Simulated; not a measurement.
# Timings for Zn3O: PBE and r²SCAN

The system is a crystal of composition Zn3O. A run at the r²SCAN level (4 atoms, 12×12×6 k mesh) took 35 s, on 1 thread of an Intel Xeon at 2.5 GHz (Skylake/Cascade Lake). Every run below took under five minutes.

Cell: 4 atoms, space group P-3m1, edges of 2.999, 2.999 and 6.769 Å, angles of 90°, 90° and 120°, 13.18 Å³ per atom. Single points with forces and stress, run with an electronic-structure code. Settings: a 12×12×6 k mesh; no spin polarisation. Each one ran with 1 thread of an Intel Xeon at 2.5 GHz (Skylake/Cascade Lake).
- PBE (plane waves to 420 eV with PAW; also bands on a path, DOS, Bader charges and populations): 1.9 min; no gap, pressure 0.0 GPa, largest force 0.002 eV/Å
- r²SCAN (plane waves to 500 eV with PAW): 35 s; no gap, pressure −4.9 GPa, largest force 0.193 eV/Å

No cost ratio is given, since the runs differ in settings.

The r²SCAN run was launched with `dft run input.yaml --threads 1 --pin off --max-ram 2560MiB --backend cpu --events-out ev --progress --plain --runs-dir out`.

Each time is the wall time of a single run on a shared host, where other jobs can slow it. The program was a development build of December 2026, and later builds may differ in speed. Results belong to these settings; their convergence is not shown here.
